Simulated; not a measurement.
# How long does CCSD(T) take for CH3NNa?

CH3NNa has 6 atoms, and is taken here with a charge of −1 and with spin multiplicity 1. A run at the CCSD(T)/def2-TZVPPD level (160 basis functions) needed 31 s, on 2 threads of an Arm Neoverse V2. Every run below took under a minute.

Neighbour distances include: Na–C 2.47 Å, C–N 1.29 Å, Na–H 2.05 Å, N–H 1.03 Å. Single points, run with an electronic-structure code. Settings: def2-TZVPPD (160 functions). Each one ran with 2 threads of an Arm Neoverse V2.
- PBE-D4: 1.6 s; energy −256.70486 hartree
- r²SCAN-D4: 3.4 s; energy −256.84583 hartree
- B3LYP-D4: 2.2 s; energy −256.96758 hartree
- PBE0-D4: 1.8 s; energy −256.71819 hartree, HOMO–LUMO gap 2.85 eV
- ωB97M-V: 8.0 s; energy −256.88095 hartree
- CCSD(T) (3 frozen orbitals): 31 s; energy −256.49302 hartree, correlation energy −0.62059 hartree

On like hardware and at like settings, r²SCAN-D4 took about 2.0 times as long as PBE-D4, ωB97M-V about 4.9 times and CCSD(T) about 19 times.

The CCSD(T) run was launched with `dft run in.yaml --threads 2 --pin off --events-out ev --progress --plain --max-ram 4352MiB`.

Times are wall-clock times, each measured once on a shared host, where other jobs can slow it. The times of the program are those of a development build of December 2026. Unless noted, its times include a search for a lower state from other starts. Results belong to these settings; their convergence is not shown here.
